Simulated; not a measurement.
# C6H21Al3O3: results and run times by method

C6H21Al3O3 has 33 atoms, and is taken here with a charge of −1 and with spin multiplicity 2. A run at the PBE0-D4/def2-SVP level (285 basis functions) took 28 s, on 4 threads of an Arm Neoverse V1. Every run below took under a minute.

Neighbour distances: Al–O 1.88 to 1.89 Å, Al–C 1.97 to 1.98 Å, O–H 0.97 to 0.98 Å, C–H 1.11 Å. Single points, computed with an electronic-structure code. Settings: def2-SVP (285 functions); unrestricted; no search from other starts. Each run used 4 threads of an Arm Neoverse V1.
- PBE-D4 (started from an earlier run): 18 s; energy −1192.99076 hartree
- PBE0-D4: 28 s; energy −1193.11667 hartree

No ratio is drawn from the two times, since the runs differ in settings. The highest filled level lies above zero in at least one run, where the extra charge is then held only by the finite basis.

The PBE0-D4 run was launched with `dft run in.yaml --threads 4 --pin off --events-out ev --progress --plain --max-ram 6963MiB`.

Each time is the wall time of a single run on a shared host, where other jobs can slow it. The times of the program are those of a development build of December 2026. Results belong to these settings; their convergence is not shown here.
